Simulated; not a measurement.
# SnSiH2 at 4 levels of theory: results, times and hardware

SnSiH2 (SMILES [SiH2]=[Sn]) has 4 atoms, and is taken here as neutral and with spin multiplicity 3, which need not be its ground state. A run at the CCSD(T)/def2-TZVPP level (120 basis functions) took 26 s, on 1 thread of an Intel Xeon 6975P-C (Granite Rapids).

Neighbour distances: Sn–Si 2.44 Å, Si–H 1.48 Å. Single points, computed with an electronic-structure code. Settings: unrestricted. Hardware for each run: 1 thread of an Intel Xeon 6975P-C (Granite Rapids).
- r²SCAN-D4 (def2-SVP, 54 functions; no search from other starts; core potential): 1.2 s; energy −504.88818 hartree
- HF (STO-3G, 38 functions): 1.1 s; energy −6249.95022 hartree

No ratio is drawn from the two times, since the runs differ in settings.

Another geometry was used too. Neighbour distances: Sn–Si 2.54 Å, Si–H 1.50 Å. Single point, computed with an electronic-structure code. Settings: def2-TZVPP (120 functions); unrestricted; core potential. CCSD(T) (9 frozen orbitals) took 26 s on 1 thread of an Intel Xeon 6975P-C (Granite Rapids). Result: energy −503.84486 hartree, correlation energy −0.42541 hartree.

Another geometry was used too. Neighbour distances: Sn–Si 2.44 Å, Si–H 1.49 Å. Single point, computed with an electronic-structure code. Settings: def2-TZVPD (117 functions); unrestricted; core potential. PBE0 took 5.1 s on 1 thread of an Intel Xeon 6975P-C (Granite Rapids). Result: energy −504.82534 hartree.

The CCSD(T)/def2-TZVPP run was launched with `dft run input.yaml --threads 1 --pin off --max-ram 2610MiB --events-out events.jsonl --progress --plain --runs-dir runs`.

Each time is the wall time of a single run on a shared host, where other jobs can slow it. The times of the program are those of a development build of December 2026. Unless noted, its times include a search for a lower state from other starts. Results belong to these settings; their convergence is not shown here.
